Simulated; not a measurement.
# What r²SCAN and PBE0 cost for CHGeSi

CHGeSi (SMILES [CH]1=[Ge]=[Si-]1) has 4 atoms, and is taken here with a charge of −1 and with spin multiplicity 3, which need not be its ground state. A run at the PBE0/def2-TZVPD level (143 basis functions) finished in 5.4 s, on 2 threads of an Arm Neoverse V2. Every run below took under ten seconds.

Neighbour distances: Ge–Si 2.44 Å, Ge–C 1.91 Å, Si–C 1.80 Å, C–H 1.10 Å. Single point, run with an electronic-structure code. Settings: def2-TZVPD (143 functions); unrestricted. PBE0 took 5.4 s on 2 threads of an Arm Neoverse V2. Result: energy −2404.71851 hartree.

Another geometry was used too. Neighbour distances: Ge–Si 2.36 Å, Ge–C 1.86 Å, Si–C 1.81 Å, C–H 1.11 Å. Single point, run with an electronic-structure code. Settings: def2-SVPD (90 functions); unrestricted; no search from other starts. r²SCAN-D4 took 2.4 s on 2 threads of an Arm Neoverse V2. Result: energy −2404.68711 hartree.

The PBE0/def2-TZVPD run was launched with `dft run input.yaml --threads 2 --pin off --max-ram 4350MiB --events-out events.jsonl --progress --plain --runs-dir runs`.

Times are wall-clock times, each measured once on a host shared with other jobs, which makes it rough. The program was a development build of December 2026, and later builds may differ in speed. Unless noted, its times include a search for a lower state from other starts. Results belong to these settings; their convergence is not shown here.
